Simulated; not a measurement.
# The cost of calculations on HfB3N

The system is a crystal of composition HfB3N. A run at the r²SCAN level (10 atoms, 10×6×6 k mesh) needed 1.9 min, on 1 thread of an Arm Neoverse V2. Every run below took under five minutes.

Cell: 10 atoms, space group Pmc2_1, edges of 3.420, 5.344 and 5.384 Å, angles of 90°, 9.84 Å³ per atom. Single points with forces and stress, computed with an electronic-structure code. Settings: no spin polarisation. Each run used 1 thread of an Arm Neoverse V2.

| Method | Basis | k mesh | Gap (eV) | Pressure (GPa) | Largest force (eV/Å) | Wall time |
| --- | --- | --- | --- | --- | --- | --- |
| PBE | PAW, 420 eV | 6×4×4 | none | 0.0 | 0.096 | 17 s |
| r²SCAN | PAW, 500 eV | 10×6×6 | none | −2.5 | 0.124 | 1.9 min |

No ratio is drawn from the two times, since the runs differ in settings.

The r²SCAN run was launched with `dft run input.yaml --threads 1 --pin off --max-ram 2560MiB --backend cpu --events-out ev --progress --plain --runs-dir out`.

Each time is the wall time of a single run on a host shared with other jobs, which makes it rough. The times of the program are those of a development build of December 2026. Results belong to these settings; their convergence is not shown here.
